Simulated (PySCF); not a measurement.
# What BLYP and TPSSh cost for Er2N2

Er2N2 has 4 atoms, and is taken here as neutral and with spin multiplicity 1. A run at the TPSSh level (94 basis functions) needed 6.2 s in PySCF, on 2 threads of an Arm Neoverse V1, building on an earlier run. Every run below took under ten seconds.

Neighbour distances: Er–Er 3.00 Å, Er–N 2.03 Å. Single points with forces, computed with PySCF 2.14.0. Settings: Er lcecp-1-SVP with ECP57, N def2-SVP (94 functions); density fitting; 11 f electrons in the core, outside the multiplicity; started from an earlier run. Hardware for each run: 2 threads of an Arm Neoverse V1.
- BLYP: 6.0 s; energy −185.83054 hartree, HOMO–LUMO gap 0.94 eV
- revPBE: 5.5 s; energy −185.94865 hartree, HOMO–LUMO gap 1.09 eV
- M06-L: 8.2 s; energy −185.88092 hartree, HOMO–LUMO gap 1.79 eV
- TPSSh: 6.2 s; energy −185.88674 hartree, HOMO–LUMO gap 1.75 eV

No ratio to BLYP is drawn for M06-L or TPSSh, because of a start from an earlier run.

The TPSSh run was launched with `OMP_NUM_THREADS=2 python run.py`.

Each time is the wall time of a single run on a shared host, where other jobs can slow it. The results hold for the settings shown, and need not be converged.
